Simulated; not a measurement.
# Timings for AlBNH5: PBE, CCSD(T) and more

AlBNH5 has 8 atoms, and is taken here with a charge of +1 and with spin multiplicity 2. A run at the CCSD(T)/def2-TZVPP level (174 basis functions) took 66 s, on 2 threads of an Arm Neoverse V2. Every run below took under five minutes.

Neighbour distances include: Al–N 1.80 Å, B–N 1.40 Å, Al–H 1.58 Å, N–H 1.01 Å. Single points, run with an electronic-structure code. Settings: unrestricted. Hardware for each run: 2 threads of an Arm Neoverse V2.

| Method | Basis | Energy (hartree) | Correlation energy (hartree) | Wall time | Notes |
| --- | --- | --- | --- | --- | --- |
| PBE-D4 | def2-TZVPP (174 functions) | −324.49063 | – | 9.0 s |  |
| r²SCAN-D4 | def2-TZVPP (174 functions) | −324.66213 | – | 18 s |  |
| B3LYP-D4 | def2-TZVPP (174 functions) | −324.77546 | – | 14 s |  |
| PBE0-D4 | def2-TZVPP (174 functions) | −324.51090 | – | 8.5 s |  |
| ωB97M-V | def2-TZVPP (174 functions) | −324.65350 | – | 42 s |  |
| B2PLYP | def2-TZVPP (174 functions) | −324.52199 | – | 24 s | 7 frozen orbitals |
| MP2 | def2-QZVPP (334 functions) | −324.07512 | −0.35636 | 38 s | 7 frozen orbitals |
| CCSD(T) | def2-TZVPP (174 functions) | −324.09418 | −0.38727 | 66 s | 7 frozen orbitals |

No ratio to PBE-D4/def2-TZVPP is drawn for the higher levels, because of different settings or searches for a lower state.

The CCSD(T)/def2-TZVPP run was launched with `dft run in.yaml --threads 2 --pin off --events-out ev --progress --plain --max-ram 4352MiB`.

Each time is the wall time of a single run on a host shared with other jobs, which makes it rough. The program was a development build of December 2026, and later builds may differ in speed. Unless noted, its times include a search for a lower state from other starts. Results belong to these settings; their convergence is not shown here.
